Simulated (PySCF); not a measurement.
CHNO at 7 levels of theory: results, times and hardware

CHNO has 4 atoms, and is taken here with a charge of −1 and with spin multiplicity 2. A run at the CCSD(T)/ma-def2-TZVP level (111 basis functions) took 5.2 min in PySCF, on 1 thread of an Arm Neoverse V1. Every run below took under ten minutes.

Neighbour distances: C–O 1.16 Å, C–N 1.21 Å, N–H 1.01 Å. Single points, computed with PySCF 2.14.0 (with in-house routines). Settings: ma-def2-TZVP (111 functions); unrestricted.

Method       Energy (hartree)  Correlation energy (hartree)  Wall time  Hardware                   Notes
BLYP-D3(BJ)  −168.71569        –                             3.4 s      1 thread, Arm Neoverse V2  density fitting
PBE-D3(BJ)   −168.56050        –                             3.4 s      1 thread, Arm Neoverse V2  density fitting
TPSS-D3(BJ)  −168.76093        –                             8.6 s      1 thread, Arm Neoverse V2  density fitting
HF           −167.80146        –                             0.46 s     1 thread, Arm Neoverse V2  density fitting
PBE0-D3(BJ)  −168.54885        –                             2.5 s      1 thread, Arm Neoverse V2  density fitting
MP2          −168.38187        −0.58031                      3.8 s      1 thread, Arm Neoverse V1  3 frozen orbitals
CCSD(T)      −168.40902        −0.60747                      5.2 min    1 thread, Arm Neoverse V1  3 frozen orbitals

At the same numerical settings on the same kind of machine, CCSD(T) took about 83 times as long as MP2. The highest filled level lies above zero in at least one run, where the extra charge is then held only by the finite basis. MP2 gives 96 % of the correlation energy of CCSD(T).

Times are wall-clock times, each measured once on a host shared with other jobs, which makes it rough. Results belong to these settings; their convergence is not shown here.
